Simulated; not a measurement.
# How long does r²SCAN take for C2HF2In?

C2HF2In has 6 atoms, and is taken here as neutral and with spin multiplicity 1. A run at the r²SCAN-D4/def2-SVP level (87 basis functions) took 1.4 s, on 2 threads of an Arm Neoverse V1.

Neighbour distances include: In–F 2.46 Å, In–C 2.34 Å, C–F 1.36 to 1.47 Å, C–C 1.32 Å. Single points, computed with an electronic-structure code. Each run used 2 threads of an Arm Neoverse V1.

| Method | Basis | Energy (hartree) | HOMO–LUMO gap (eV) | Wall time | Notes |
| --- | --- | --- | --- | --- | --- |
| r²SCAN-D4 | def2-SVP (87 functions) | −466.29837 | 3.48 | 1.4 s | no search from other starts; core potential |
| HF | STO-3G (48 functions) | −5954.23381 | – | 0.36 s |  |

No cost ratio is given, since the runs differ in settings.

The r²SCAN-D4/def2-SVP run was launched with `dft run input.yaml --threads 2 --pin off --max-ram 5220MiB --events-out events.jsonl --progress --plain --runs-dir runs`.

Times are wall-clock times, each measured once on a host shared with other jobs, which makes it rough. The times of the program are those of a development build of December 2026. Unless noted, its times include a search for a lower state from other starts. The results hold for the settings shown, and need not be converged.
